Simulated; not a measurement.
# C2H10AlGaSi at 11 levels of theory: results, times and hardware

C2H10AlGaSi (SMILES [CH3][Ga]([CH3])[SiH2][AlH2]) has 15 atoms, and is taken here as neutral and with spin multiplicity 1. A run at the CCSD(T)/def2-SVP level (146 basis functions) finished in 25 s, on 4 threads of an Arm Neoverse V1. Every run below took under a minute.

Neighbour distances include: Ga–Si 2.42 Å, Ga–C 1.97 Å, Al–Si 2.44 Å, Si–H 1.49 Å. Single points, computed with an electronic-structure code. Each run used 4 threads of an Arm Neoverse V1.

| Method | Basis | Energy (hartree) | Correlation energy (hartree) | HOMO–LUMO gap (eV) | Dipole (D) | Wall time | Notes |
| --- | --- | --- | --- | --- | --- | --- | --- |
| LDA | def2-TZVPP (334 functions) | −2532.98673 | – | 2.82 | – | 2.9 s |  |
| BLYP-D4 | def2-TZVPP (334 functions) | −2539.07330 | – | 2.88 | – | 4.7 s |  |
| B97M-V | def2-TZVPP (334 functions) | −2538.54929 | – | 3.23 | – | 21 s |  |
| r²SCAN-D4 | def2-TZVPP (334 functions) | −2538.92552 | – | 3.31 | 1.13 | 11 s | also forces |
| HSE06-D4 | def2-TZVPP (334 functions) | −2538.43793 | – | 3.84 | – | 9.5 s |  |
| LC-ωPBE | def2-TZVPP (334 functions) | −2538.56897 | – | 8.96 | – | 6.5 s |  |
| PBE0-D4 | def2-TZVPP (334 functions) | −2538.45762 | – | 4.59 | – | 9.0 s |  |
| PBE-QIDH | def2-TZVPP (334 functions) | −2537.92427 | – | – | – | 15 s | 21 frozen orbitals |
| MP2 | def2-TZVPP (334 functions) | −2536.49038 | −0.79912 | – | – | 10 s | 21 frozen orbitals |
| RPA@PBE | def2-TZVPP (334 functions) | −2537.02066 | −1.40758 | – | – | 13 s | 21 frozen orbitals |
| CCSD(T) | def2-SVP (146 functions) | −2535.92943 | −0.76037 | – | – | 25 s | 21 frozen orbitals |

On like hardware and at like settings, PBE-QIDH/def2-TZVPP took about 5.0 times as long as LDA/def2-TZVPP, MP2/def2-TZVPP about 3.4 times and RPA@PBE/def2-TZVPP about 4.5 times. No ratio to LDA/def2-TZVPP is drawn for r²SCAN-D4/def2-TZVPP or CCSD(T)/def2-SVP, since the runs differ in settings.

The CCSD(T)/def2-SVP run was launched with `dft run in.yaml --threads 4 --pin off --events-out ev --progress --plain --max-ram 10444MiB`.

Each time is the wall time of a single run on a shared host, where other jobs can slow it. The program was a development build of December 2026, and later builds may differ in speed. Unless noted, its times include a search for a lower state from other starts. Results belong to these settings; their convergence is not shown here.
